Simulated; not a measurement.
# Timings for C7H7Br: r²SCAN, CCSD(T) and more

C7H7Br (SMILES C=CC1=C(Br)CC=C1) has 15 atoms, and is taken here as neutral and with spin multiplicity 1. A run at the CCSD(T)/def2-SVP level (165 basis functions) finished in 4.0 min, on 2 threads of an Intel Xeon at 2.5 GHz (Skylake/Cascade Lake).

Neighbour distances: C–Br 1.89 Å, C–C 1.34 to 1.50 Å, C–H 1.09 to 1.11 Å. Single points, run with an electronic-structure code. Each one ran with 2 threads of an Intel Xeon at 2.5 GHz (Skylake/Cascade Lake).

| Method | Basis | Energy (hartree) | Correlation energy (hartree) | Wall time | Notes |
| --- | --- | --- | --- | --- | --- |
| MP2 | def2-TZVPP (363 functions) | −2843.00209 | −1.39487 | 73 s | 16 frozen orbitals |
| CCSD(T) | def2-SVP (165 functions) | −2842.25260 | −1.25484 | 4.0 min | 16 frozen orbitals |

No ratio is drawn from the two times, since the runs differ in settings.

Another geometry was used too. Neighbour distances: C–Br 1.88 Å, C–C 1.33 to 1.49 Å, C–H 1.07 to 1.09 Å. Single point, computed with an electronic-structure code. Settings: def2-SVP (165 functions); no search from other starts. r²SCAN-D4 took 9.3 s on 2 threads of an Intel Xeon at 2.5 GHz (Skylake/Cascade Lake). Result: energy −2844.38288 hartree, HOMO–LUMO gap 3.39 eV.

The CCSD(T)/def2-SVP run was launched with `dft run input.yaml --threads 2 --pin off --max-ram 5220MiB --events-out events.jsonl --progress --plain --runs-dir runs`.

Each time is the wall time of a single run on a host shared with other jobs, which makes it rough. The times of the program are those of a development build of December 2026. Unless noted, its times include a search for a lower state from other starts. Results belong to these settings; their convergence is not shown here.
